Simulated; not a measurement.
# How long does BHLYP take for GeH5S?

GeH5S has 7 atoms, and is taken here as neutral and with spin multiplicity 2. A geometry optimisation at the BHLYP/def2-mTZVP level (73 basis functions) finished in 3.7 s, on 2 threads of an AMD EPYC 9R45 (Zen 5). Every run below took under ten seconds.

Neighbour distances at the start: Ge–H 1.53 Å, S–H 1.34 to 1.35 Å. No bond of normal length joins H2S and GeH3, which come within 2.81 Å. Geometry optimisation, run with an electronic-structure code. Settings: def2-mTZVP (73 functions); unrestricted. BHLYP took 3.7 s on 2 threads of an AMD EPYC 9R45 (Zen 5). Result: energy −2478.10392 hartree, dipole 1.45 D.

Neighbour distances at the start: Ge–H 1.55 Å, S–H 1.35 to 1.36 Å. No bond of normal length joins H2S and GeH3, which come within 2.81 Å. Geometry optimisation, run with an electronic-structure code. Settings: def2-TZVP (115 functions); unrestricted. BLYP took 9.4 s on 4 threads of an Arm Neoverse N1. Result: energy −2478.19370 hartree, dipole 1.27 D.

The BHLYP/def2-mTZVP run was launched with `dft run input.yaml --threads 2 --pin off --max-ram 3072MiB --backend cpu --events-out ev --progress --plain --runs-dir out`.

Each time is the wall time of a single run on a shared host, where other jobs can slow it. The program was a development build of December 2026, and later builds may differ in speed. Unless noted, its times include a search for a lower state from other starts. The results hold for the settings shown, and need not be converged.
